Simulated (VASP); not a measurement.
# What PBE and PBE0 cost for CaMoI

The system is a crystal of composition CaMoI. A run at the PBE0 level (6 atoms, 3×3×1 k mesh) needed 11 min in VASP, with 1 MPI rank on an Intel Xeon Platinum 8259CL (Cascade Lake).

Cell: 6 atoms, space group P4/nmm, edges of 4.228, 4.228 and 9.286 Å, angles of 90°, 27.67 Å³ per atom. Single points with forces, stress and fields on a grid, computed with VASP 6.6.1. Settings: no spin polarisation. Hardware for each run: 1 MPI rank on an Intel Xeon Platinum 8259CL (Cascade Lake).

| Method | Basis | k mesh | Gap (eV) | Pressure (GPa) | Largest force (eV/Å) | Wall time |
| --- | --- | --- | --- | --- | --- | --- |
| PBE | PAW (Ca_sv, I, Mo_sv), 520 eV | 8×8×4 | none | 7.6 | 5.619 | 4.2 min |
| PBE0 | PAW (Ca_sv, I, Mo_sv), 400 eV | 3×3×1 | none | 5.7 | 6.492 | 11 min |

No cost ratio is given, since the runs differ in settings. The forces show that the atoms are well away from equilibrium. The time of PBE0 includes a first step with PBE, which took 27 s.

Each step of the PBE0 run was launched with `mpirun -np 1 vasp_std > vasp.out`.

Each time is the wall time of a single run on a shared host, where other jobs can slow it. The 3×3×1 mesh is coarse, and a denser one would cost more. Results belong to these settings; their convergence is not shown here.
